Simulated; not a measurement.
# C3H4N at 6 levels of theory: results, times and hardware

C3H4N has 8 atoms, and is taken here with a charge of −1 and with spin multiplicity 1. A run at the CCSD(T)/def2-TZVPPD level (216 basis functions) finished in 1.8 min, on 2 threads of an Arm Neoverse V1. Every run below took under five minutes.

Neighbour distances: C–N 1.29 Å, C–C 1.35 to 1.45 Å, N–H 1.02 Å, C–H 1.09 to 1.13 Å. Single points, computed with an electronic-structure code. Settings: def2-TZVPPD (216 functions). Each run used 2 threads of an Arm Neoverse V1.

| Method | Energy (hartree) | Correlation energy (hartree) | HOMO–LUMO gap (eV) | Wall time | Notes |
| --- | --- | --- | --- | --- | --- |
| PBE-D4 | −171.24887 | – | – | 2.5 s |  |
| r²SCAN-D4 | −171.35627 | – | – | 5.5 s |  |
| B3LYP-D4 | −171.47725 | – | – | 3.5 s |  |
| PBE0-D4 | −171.25148 | – | 3.96 | 3.1 s |  |
| ωB97M-V | −171.38580 | – | – | 11 s |  |
| CCSD(T) | −171.09461 | −0.76139 | – | 1.8 min | 4 frozen orbitals |

At the same numerical settings on the same kind of machine, r²SCAN-D4 took about 2.2 times as long as PBE-D4, ωB97M-V about 4.3 times and CCSD(T) about 43 times. The highest filled level lies above zero in at least one run, where the extra charge is then held only by the finite basis.

The CCSD(T) run was launched with `dft run in.yaml --threads 2 --pin off --events-out ev --progress --plain --max-ram 4352MiB`.

Times are wall-clock times, each measured once on a host shared with other jobs, which makes it rough. The program was a development build of December 2026, and later builds may differ in speed. Unless noted, its times include a search for a lower state from other starts. Results belong to these settings; their convergence is not shown here.
